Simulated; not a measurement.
The cost of calculations on BSiNH6O

BSiNH6O (SMILES BO[SiH2]N) has 10 atoms, and is taken here as neutral and with spin multiplicity 1. A run at the CCSD(T)/def2-TZVPP level (219 basis functions) finished in 78 s, on 2 threads of an Arm Neoverse V2. Every run below took under five minutes.

Neighbour distances include: Si–O 1.67 Å, Si–N 1.70 Å, B–O 1.34 Å, Si–H 1.48 Å. Single points, computed with an electronic-structure code. Each run used 2 threads of an Arm Neoverse V2.

Method     Basis                       Energy (hartree)  Correlation energy (hartree)  HOMO–LUMO gap (eV)  Dipole (D)  Wall time  Notes
LDA        def2-TZVPP (219 functions)  −445.62970        –                             4.96                –           1.3 s
revPBE-D4  def2-TZVPP (219 functions)  −448.00575        –                             5.15                –           2.1 s
B97M-V     def2-TZVPP (219 functions)  −448.01087        –                             5.78                –           11 s
r²SCAN-D4  def2-TZVPP (219 functions)  −447.99385        –                             5.80                1.87        4.9 s      also forces
HSE06-D4   def2-TZVPP (219 functions)  −447.78685        –                             6.76                –           3.0 s
PBE0-D4    def2-TZVPP (219 functions)  −447.80234        –                             7.55                –           2.8 s
ωB97X-V    def2-TZVPP (219 functions)  −448.01370        –                             12.20               –           8.0 s
PBE-QIDH   def2-TZVPP (219 functions)  −447.69645        –                             –                   –           4.8 s      8 frozen orbitals
MP2        def2-QZVPP (421 functions)  −447.36464        −0.72575                      –                   –           19 s       8 frozen orbitals
RPA@PBE    def2-TZVPP (219 functions)  −447.70558        −1.13343                      –                   –           6.0 s      8 frozen orbitals
CCSD(T)    def2-TZVPP (219 functions)  −447.35792        −0.73685                      –                   –           78 s       8 frozen orbitals

At the same numerical settings on the same kind of machine, PBE-QIDH/def2-TZVPP took about 3.7 times as long as LDA/def2-TZVPP, RPA@PBE/def2-TZVPP about 4.6 times and CCSD(T)/def2-TZVPP about 60 times. No ratio to LDA/def2-TZVPP is drawn for r²SCAN-D4/def2-TZVPP or MP2/def2-QZVPP, since the runs differ in settings.

The CCSD(T)/def2-TZVPP run was launched with:
    dft run in.yaml --threads 2 --pin off --events-out ev --progress --plain --max-ram 4352MiB

Each time is the wall time of a single run on a host shared with other jobs, which makes it rough. The times of the program are those of a development build of December 2026. Unless noted, its times include a search for a lower state from other starts. Results belong to these settings; their convergence is not shown here.
